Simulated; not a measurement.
The cost of calculations on C2H3ClGeO

C2H3ClGeO (SMILES O=[C]1[GeH2][CH]1Cl) has 8 atoms, and is taken here as neutral and with spin multiplicity 1. A run at the CCSD(T)/def2-TZVPP level (225 basis functions) finished in 78 s, on 4 threads of an Intel Xeon Platinum 8488C (Sapphire Rapids). Every run below took under five minutes.

Neighbour distances include: Ge–C 2.01 to 2.04 Å, C–Cl 1.75 Å, C–O 1.18 Å, C–C 1.45 Å. Single points, run with an electronic-structure code. Each one ran with 4 threads of an Intel Xeon Platinum 8488C (Sapphire Rapids).

Method     Basis                       Energy (hartree)  Correlation energy (hartree)  HOMO–LUMO gap (eV)  Dipole (D)  Wall time  Notes
BLYP-D4    def2-TZVPP (225 functions)  −2690.47410       –                             2.86                –           1.4 s
revPBE-D4  def2-TZVPP (225 functions)  −2690.18235       –                             2.86                –           1.3 s
B97M-V     def2-TZVPP (225 functions)  −2689.91412       –                             3.31                –           4.1 s
r²SCAN-D4  def2-TZVPP (225 functions)  −2690.32315       –                             3.18                3.05        2.6 s      also forces
HF         def2-TZVPP (225 functions)  −2687.18191       –                             –                   –           1.3 s
HSE06-D4   def2-TZVPP (225 functions)  −2689.84440       –                             4.08                –           2.4 s
PBE0-D4    def2-TZVPP (225 functions)  −2689.85910       –                             4.85                –           2.1 s
ωB97X-V    def2-TZVPP (225 functions)  −2690.12478       –                             9.12                –           4.7 s
PBE-QIDH   def2-TZVPP (225 functions)  −2689.41071       –                             –                   –           4.1 s      17 frozen orbitals
MP2        def2-QZVPP (420 functions)  −2688.56223       −1.31889                      –                   –           15 s       17 frozen orbitals
RPA@PBE    def2-TZVPP (225 functions)  −2688.66650       −1.56473                      –                   –           3.1 s      17 frozen orbitals
CCSD(T)    def2-TZVPP (225 functions)  −2688.24972       −1.06778                      –                   –           78 s       17 frozen orbitals

With matching settings and hardware, PBE-QIDH/def2-TZVPP took about 3.0 times as long as BLYP-D4/def2-TZVPP, RPA@PBE/def2-TZVPP about 2.3 times and CCSD(T)/def2-TZVPP about 57 times. No ratio to BLYP-D4/def2-TZVPP is drawn for r²SCAN-D4/def2-TZVPP or MP2/def2-QZVPP, since the runs differ in settings.

The CCSD(T)/def2-TZVPP run was launched with:
    dft run in.yaml --threads 4 --pin off --events-out ev --progress --plain --max-ram 10444MiB

Times are wall-clock times, each measured once on a shared host, where other jobs can slow it. The times of the program are those of a development build of December 2026. Unless noted, its times include a search for a lower state from other starts. The results hold for the settings shown, and need not be converged.
